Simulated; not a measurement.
Timings for Zn36H2SO36: PBE, HSE06 and more

The system is a slab of composition Zn36H2SO36. A run at the HSE06-D3(BJ) level (75 atoms, 1×1×1 k mesh) took 3.3 min, on 8 threads of an AMD EPYC 7R43 (Zen 3). Every run below took under five minutes.

Cell: 75 atoms, edges of 9.750, 10.414 and 22.067 Å, angles of 90°. Single points, computed with an electronic-structure code. Settings: a 1×1×1 k mesh; no spin polarisation.

Method        Basis        Gap (eV)  Largest force (eV/Å)  Wall time  Hardware                                            Notes
PBE           PAW, 420 eV  0.73      1.562                 2.7 s      1 × NVIDIA H100 + 4 threads, AMD EPYC 7R13 (Zen 3)  also forces
PBEsol        PAW, 420 eV  0.70      1.871                 3.6 s      1 × NVIDIA H100 + 4 threads, AMD EPYC 7R13 (Zen 3)  also forces
r²SCAN        PAW, 500 eV  1.10      1.895                 4.8 s      1 × NVIDIA H100 + 4 threads, AMD EPYC 7R13 (Zen 3)  also forces
HSE06-D3(BJ)  PAW, 420 eV  2.26      –                     3.3 min    8 threads, AMD EPYC 7R43 (Zen 3)
HSE06-D3(BJ)  PAW, 420 eV  2.26      –                     16 s       1 × NVIDIA H100 + 4 threads, AMD EPYC 7R13 (Zen 3)

No ratio to PBE is drawn for r²SCAN, HSE06-D3(BJ) (CPU) or HSE06-D3(BJ) (GPU), since the runs differ in hardware or settings. From PBE to HSE06-D3(BJ) (CPU) the gap goes from 0.73 to 2.26 eV. The forces show that the atoms are well away from equilibrium.

The HSE06-D3(BJ) (CPU) run was launched with:
    dft run input.yaml --threads 8 --pin off --max-ram 15360MiB --backend cpu --events-out ev --progress --plain --runs-dir out

Times are wall-clock times, each measured once on a shared host, where other jobs can slow it. Other jobs may have used the GPU too. The program was a development build of December 2026, and later builds may differ in speed. Gaps lie between the cell's highest filled and lowest empty level on the k mesh. The results hold for the settings shown, and need not be converged.
